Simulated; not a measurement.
# Timings for CHBGa: HF and r²SCAN

CHBGa (SMILES B=[C][Ga]) has 4 atoms, and is taken here as neutral and with spin multiplicity 2. A run at the r²SCAN-D4/def2-SVP level (65 basis functions) finished in 14 s, on 1 thread of an Arm Neoverse V2. Every run below took under a minute.

Neighbour distances: Ga–C 2.06 Å, B–C 1.38 Å, B–H 1.15 Å. Single points, run with an electronic-structure code. Settings: unrestricted. Each run used 1 thread of an Arm Neoverse V2.
- r²SCAN-D4 (def2-SVP, 65 functions; no search from other starts): 14 s; energy −1987.92830 hartree
- HF (STO-3G, 29 functions): 6.0 s; energy −1963.20584 hartree

No cost ratio is given, since the runs differ in settings. ⟨S²⟩ of the unrestricted determinant reaches 1.70, against 0.75 for a pure spin state.

The r²SCAN-D4/def2-SVP run was launched with `dft run input.yaml --threads 1 --pin off --max-ram 2610MiB --events-out events.jsonl --progress --plain --runs-dir runs`.

Times are wall-clock times, each measured once on a host shared with other jobs, which makes it rough. The program was a development build of December 2026, and later builds may differ in speed. Unless noted, its times include a search for a lower state from other starts. Results belong to these settings; their convergence is not shown here.
